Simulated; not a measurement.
What PBE and HSE06 cost for KBr

The system is a sheet of composition KBr. A run at the HSE06 level (2 atoms, 4×4×1 k mesh) took 4.1 min, on 1 thread of an Intel Xeon at 2.6 GHz (Ice Lake). Every run below took under five minutes.

Cell: 2 atoms, edges of 4.569, 4.569 and 26.307 Å, angles of 90°. Single points with forces, stress, bands on a path, DOS, populations and fields on a grid, run with an electronic-structure code. Settings: no spin polarisation. Hardware for each run: 1 thread of an Intel Xeon at 2.6 GHz (Ice Lake).

Method  Basis        k mesh  Gap (eV)  Wall time  Notes
PBE     PAW, 420 eV  6×6×1   4.37      41 s       also Bader charges
r²SCAN  PAW, 500 eV  6×6×1   5.19      76 s       also Bader charges
HSE06   PAW, 420 eV  4×4×1   5.44      4.1 min

No ratio to PBE is drawn for r²SCAN or HSE06, since the runs differ in settings.

The HSE06 run was launched with:
    dft run input.yaml --threads 1 --pin off --max-ram 2048MiB --backend cpu --events-out ev --progress --plain --runs-dir out

Times are wall-clock times, each measured once on a shared host, where other jobs can slow it. The program was a development build of December 2026, and later builds may differ in speed. Gaps are read on the k mesh, which can miss the band edges. The results hold for the settings shown, and need not be converged.
